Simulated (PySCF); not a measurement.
# How long does CCSD(T) take for CH4ClGaS?

CH4ClGaS (SMILES C[S][GaH][Cl]) has 8 atoms, and is taken here as neutral and with spin multiplicity 1. A run at the CCSD(T)/6-31G* level (90 basis functions) finished in 33 s in PySCF, on 1 thread of an Intel Xeon at 2.7 GHz. Every run below took under ten minutes.

Neighbour distances include: Ga–Cl 2.15 Å, Ga–S 2.17 Å, C–S 1.82 Å, Ga–H 1.55 Å. Single points, run with PySCF 2.14.0. Each one ran with 1 thread of an Intel Xeon at 2.7 GHz.

| Method | Basis | Energy (hartree) | Correlation energy (hartree) | HOMO–LUMO gap (eV) | Dipole (D) | Wall time | Notes |
| --- | --- | --- | --- | --- | --- | --- | --- |
| BLYP | pcseg-2 (197 functions) | −2823.99753 | – | 4.13 | 1.02 | 5.2 min | also forces |
| HF | def2-SVP (102 functions) | −2820.02012 | – | 11.71 | 0.61 | 21 s | also forces |
| B3LYP | 6-31G* (96 functions) | −2823.61499 | – | 5.62 | 0.98 | 68 s | Cartesian functions; also forces |
| PBE0 | def2-SVP (102 functions) | −2822.70711 | – | 6.17 | 0.77 | 54 s | also forces |
| CCSD(T) | 6-31G* (90 functions) | −2820.90198 | −0.66041 | – | – | 33 s | 20 frozen orbitals |

At the same numerical settings on the same kind of machine, PBE0/def2-SVP took about 2.6 times as long as HF/def2-SVP. No ratio to HF/def2-SVP is drawn for B3LYP/6-31G* or CCSD(T)/6-31G*, since the runs differ in settings.

The CCSD(T)/6-31G* run was launched with `OMP_NUM_THREADS=1 python input.py`.

Each time is the wall time of a single run on a shared host, where other jobs can slow it. The results hold for the settings shown, and need not be converged.
